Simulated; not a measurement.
# C2H2AlO: results and run times by method

C2H2AlO (SMILES [CH]1[C]2=[O+][AlH-]12) has 6 atoms, and is taken here as neutral and with spin multiplicity 2. A run at the r²SCAN-D4/def2-SVP level (70 basis functions) finished in 6.3 s, on 1 thread of an Intel Xeon at 2.5 GHz (Skylake/Cascade Lake). Every run below took under ten seconds.

Neighbour distances include: Al–O 1.82 Å, Al–C 2.10 to 2.20 Å, C–O 1.27 Å, C–C 1.27 Å. Single points, computed with an electronic-structure code. Settings: unrestricted. Each one ran with 1 thread of an Intel Xeon at 2.5 GHz (Skylake/Cascade Lake).
- r²SCAN-D4 (def2-SVP, 70 functions; no search from other starts): 6.3 s; energy −394.66868 hartree
- HF (STO-3G, 26 functions): 1.6 s; energy −388.68154 hartree

No ratio is drawn from the two times, since the runs differ in settings. ⟨S²⟩ of the unrestricted determinant reaches 1.19, against 0.75 for a pure spin state.

The r²SCAN-D4/def2-SVP run was launched with `dft run input.yaml --threads 1 --pin off --max-ram 2610MiB --events-out events.jsonl --progress --plain --runs-dir runs`.

Each time is the wall time of a single run on a host shared with other jobs, which makes it rough. The times of the program are those of a development build of December 2026. Unless noted, its times include a search for a lower state from other starts. Results belong to these settings; their convergence is not shown here.
